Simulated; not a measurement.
# How long does CCSDT(Q) take for BSiH3?

BSiH3 has 5 atoms, and is taken here with a charge of +1 and with spin multiplicity 2. A run at the CCSDT(Q)/cc-pVTZ level (106 basis functions) needed 21 s, on one NVIDIA H100 GPU and 2 threads of an AMD EPYC 7R13 (Zen 3). Every run below took under a minute.

Neighbour distances: B–Si 1.88 Å, Si–H 1.48 to 1.49 Å, B–H 1.19 Å. Single points, computed with an electronic-structure code. Settings: cc-pVTZ (106 functions); unrestricted.

| Method | Energy (hartree) | Correlation energy (hartree) | Wall time | Hardware | Notes |
| --- | --- | --- | --- | --- | --- |
| PBE | −315.52715 | – | 4.7 s | 1 × NVIDIA H100 + 2 threads, AMD EPYC 7R13 (Zen 3) |  |
| r²SCAN | −315.68026 | – | 6.0 s | 1 × NVIDIA H100 + 2 threads, AMD EPYC 7R13 (Zen 3) |  |
| HF | −314.99560 | – | 2.3 s | 1 thread, AMD EPYC 7R13 (Zen 3) |  |
| B3LYP | −315.75688 | – | 3.5 s | 1 × NVIDIA H100 + 2 threads, AMD EPYC 7R13 (Zen 3) |  |
| PBE0 | −315.56421 | – | 3.8 s | 1 × NVIDIA H100 + 2 threads, AMD EPYC 7R13 (Zen 3) |  |
| ωB97M-V | −315.68319 | – | 7.5 s | 1 × NVIDIA H100 + 2 threads, AMD EPYC 7R13 (Zen 3) |  |
| B2PLYP | −315.57748 | – | 6.5 s | 1 × NVIDIA H100 + 2 threads, AMD EPYC 7R13 (Zen 3) | 6 frozen orbitals |
| RPA@PBE | −315.34621 | −0.37499 | 7.5 s | 1 × NVIDIA H100 + 2 threads, AMD EPYC 7R13 (Zen 3) | 6 frozen orbitals |
| CCSD(T) | −315.20499 | −0.20938 | 6.0 s | 1 × NVIDIA H100 + 2 threads, AMD EPYC 7R13 (Zen 3) | 6 frozen orbitals |
| CCSDT(Q) | −315.20660 | −0.21098 | 21 s | 1 × NVIDIA H100 + 2 threads, AMD EPYC 7R13 (Zen 3) | 6 frozen orbitals |

No ratio to PBE is drawn for the higher levels, because of searches for a lower state. CCSDT(Q) lies 1.61 millihartree below CCSD(T).

The CCSDT(Q) run was launched with `dft run in.yaml --threads 2 --pin off --events-out ev --progress --plain --max-ram 16896MiB --backend cuda --devices 0, --max-vram 18GiB`.

Each time is the wall time of a single run on a host shared with other jobs, which makes it rough. Other jobs may have used the GPU too. The times of the program are those of a development build of December 2026. Unless noted, its times include a search for a lower state from other starts. Results belong to these settings; their convergence is not shown here.
